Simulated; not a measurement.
# The cost of calculations on SiH3SO

SiH3SO has 6 atoms, and is taken here with a charge of +1 and with spin multiplicity 1. A run at the CCSD(T)/def2-TZVPP level (157 basis functions) took 17 s, on 2 threads of an Arm Neoverse V2. Every run below took under a minute.

Neighbour distances: S–O 1.58 Å, Si–O 1.77 Å, S–H 1.36 Å, Si–H 1.53 Å. Single points, run with an electronic-structure code. Settings: def2-TZVPP (157 functions). Each run used 2 threads of an Arm Neoverse V2.

| Method | Energy (hartree) | Correlation energy (hartree) | HOMO–LUMO gap (eV) | Wall time | Notes |
| --- | --- | --- | --- | --- | --- |
| PBE-D4 | −764.02509 | – | – | 1.4 s |  |
| r²SCAN-D4 | −764.32219 | – | – | 3.0 s |  |
| B3LYP-D4 | −764.46692 | – | – | 1.9 s |  |
| PBE0-D4 | −764.07742 | – | 4.66 | 1.9 s |  |
| ωB97M-V | −764.35567 | – | – | 7.0 s |  |
| CCSD(T) | −763.37209 | −0.56673 | – | 17 s | 11 frozen orbitals |

With matching settings and hardware, r²SCAN-D4 took about 2.1 times as long as PBE-D4, ωB97M-V about 4.8 times and CCSD(T) about 12 times.

The CCSD(T) run was launched with `dft run in.yaml --threads 2 --pin off --events-out ev --progress --plain --max-ram 4352MiB`.

Times are wall-clock times, each measured once on a host shared with other jobs, which makes it rough. The program was a development build of December 2026, and later builds may differ in speed. Unless noted, its times include a search for a lower state from other starts. The results hold for the settings shown, and need not be converged.
